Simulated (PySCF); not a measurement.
# How long does PBE0 take for C6H13BO3?

C6H13BO3 (SMILES OB(O)C1CCCOCC1) has 23 atoms, and is taken here as neutral and with spin multiplicity 1. A run at the PBE0/def2-SVP level (205 basis functions) needed 16 s in PySCF, on 1 thread of an Intel Xeon Platinum 8581C (Emerald Rapids). Every run below took under a minute.

Neighbour distances include: C–O 1.41 Å, B–O 1.35 to 1.36 Å, C–C 1.53 to 1.54 Å, B–C 1.61 Å. Single point, run with PySCF 2.14.0 (with in-house routines). Settings: def2-SVP (205 functions); density fitting. PBE0 took 16 s on 1 thread of an Intel Xeon Platinum 8581C (Emerald Rapids). Result: energy −486.18179 hartree, HOMO–LUMO gap 8.46 eV, dipole 1.01 D.

The geometry is the same as above. NMR calculation, run with PySCF 2.14.0 (with in-house routines). Settings: 6-31G* (166 functions); density fitting. KT2 took 36 s on 1 thread of an Intel Xeon Platinum 8581C (Emerald Rapids). Result: mean C shielding 149.8 ppm, mean H shielding 29.60 ppm, HOMO–LUMO gap 6.12 eV.

Each time is the wall time of a single run on a shared host, where other jobs can slow it. Results belong to these settings; their convergence is not shown here.
